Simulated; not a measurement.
How long does CCSD(T) take for As4?

As4 has 4 atoms, and is taken here with a charge of +1 and with spin multiplicity 4, which need not be its ground state. A run at the CCSD(T)/def2-SVP level (128 basis functions) finished in 27 s, on 4 threads of an Arm Neoverse V1, building on an earlier run.

Neighbour distances: As–As 2.42 to 2.49 Å. Single points, run with an electronic-structure code. Settings: unrestricted; no search from other starts; started from an earlier run. Each run used 4 threads of an Arm Neoverse V1.

Method     Basis                      Energy (hartree)  Correlation energy (hartree)  Wall time  Notes
BLYP-D4    def2-TZVP (192 functions)  −8943.48408       –                             4.1 s
PBE-D4     def2-TZVP (192 functions)  −8941.93844       –                             4.1 s
r²SCAN-D4  def2-TZVP (192 functions)  −8943.22036       –                             11 s
PBE0-D4    def2-TZVP (192 functions)  −8942.17686       –                             9.5 s
B2PLYP     def2-TZVP (192 functions)  −8941.76668       –                             13 s       36 frozen orbitals
MP2        def2-TZVP (192 functions)  −8937.54513       −0.96788                      12 s       36 frozen orbitals
CCSD(T)    def2-SVP (128 functions)   −8936.34408       −0.89153                      27 s       36 frozen orbitals

No ratio to PBE-D4/def2-TZVP is drawn for the higher levels, because of different settings or a start from an earlier run.

The CCSD(T)/def2-SVP run was launched with:
    dft run in.yaml --threads 4 --pin off --events-out ev --progress --plain --max-ram 4787MiB

Each time is the wall time of a single run on a host shared with other jobs, which makes it rough. The program was a development build of December 2026, and later builds may differ in speed. Results belong to these settings; their convergence is not shown here.
